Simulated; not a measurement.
# CH2NSi at 6 levels of theory: results, times and hardware

CH2NSi has 5 atoms, and is taken here with a charge of +1 and with spin multiplicity 1. A run at the CCSD(T)/def2-TZVPP level (132 basis functions) took 4.8 s, on 2 threads of an Arm Neoverse V2. Every run below took under ten seconds.

Neighbour distances: Si–N 1.62 Å, C–N 1.26 Å, C–H 1.09 Å. Single points, run with an electronic-structure code. Settings: def2-TZVPP (132 functions). Hardware for each run: 2 threads of an Arm Neoverse V2.

| Method | Energy (hartree) | Correlation energy (hartree) | HOMO–LUMO gap (eV) | Wall time | Notes |
| --- | --- | --- | --- | --- | --- |
| PBE-D4 | −383.01580 | – | – | 0.85 s |  |
| r²SCAN-D4 | −383.18818 | – | – | 1.7 s |  |
| B3LYP-D4 | −383.30530 | – | – | 1.0 s |  |
| PBE0-D4 | −383.04032 | – | 4.83 | 0.90 s |  |
| ωB97M-V | −383.23101 | – | – | 3.2 s |  |
| CCSD(T) | −382.63767 | −0.46271 | – | 4.8 s | 7 frozen orbitals |

At the same numerical settings on the same kind of machine, ωB97M-V took about 1.9 times as long as r²SCAN-D4, and CCSD(T) about 2.8 times. No ratio to r²SCAN-D4 is drawn for PBE0-D4, because of a very short run.

The CCSD(T) run was launched with `dft run in.yaml --threads 2 --pin off --events-out ev --progress --plain --max-ram 4352MiB`.

Times are wall-clock times, each measured once on a host shared with other jobs, which makes it rough. The program was a development build of December 2026, and later builds may differ in speed. Unless noted, its times include a search for a lower state from other starts. Results belong to these settings; their convergence is not shown here.
